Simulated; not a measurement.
# CH6BrNOSi2: results and run times by method

CH6BrNOSi2 (SMILES O=CN([SiH3])[SiH2]Br) has 12 atoms, and is taken here as neutral and with spin multiplicity 1. A run at the CCSD(T)/def2-SVP level (140 basis functions) finished in 14 s, on 2 threads of an Intel Xeon 6975P-C (Granite Rapids).

Neighbour distances include: Si–Br 2.23 Å, Si–N 1.76 to 1.80 Å, C–O 1.21 Å, C–N 1.38 Å. Single points, computed with an electronic-structure code. Each run used 2 threads of an Intel Xeon 6975P-C (Granite Rapids).

| Method | Basis | Energy (hartree) | Correlation energy (hartree) | Wall time | Notes |
| --- | --- | --- | --- | --- | --- |
| MP2 | def2-TZVPP (309 functions) | −3322.26929 | −1.11317 | 9.6 s | 22 frozen orbitals |
| CCSD(T) | def2-SVP (140 functions) | −3321.40749 | −0.97707 | 14 s | 22 frozen orbitals |

No cost ratio is given, since the runs differ in settings.

Another geometry was used too. Neighbour distances include: Si–Br 2.19 Å, Si–N 1.73 to 1.79 Å, C–O 1.21 Å, C–N 1.33 Å. Single point, computed with an electronic-structure code. Settings: def2-SVP (140 functions); no search from other starts. r²SCAN-D4 took 1.9 s on 2 threads of an Intel Xeon 6975P-C (Granite Rapids). Result: energy −3324.14652 hartree, HOMO–LUMO gap 5.84 eV.

The CCSD(T)/def2-SVP run was launched with `dft run input.yaml --threads 2 --pin off --max-ram 5220MiB --events-out events.jsonl --progress --plain --runs-dir runs`.

Times are wall-clock times, each measured once on a host shared with other jobs, which makes it rough. The program was a development build of December 2026, and later builds may differ in speed. Unless noted, its times include a search for a lower state from other starts. The results hold for the settings shown, and need not be converged.
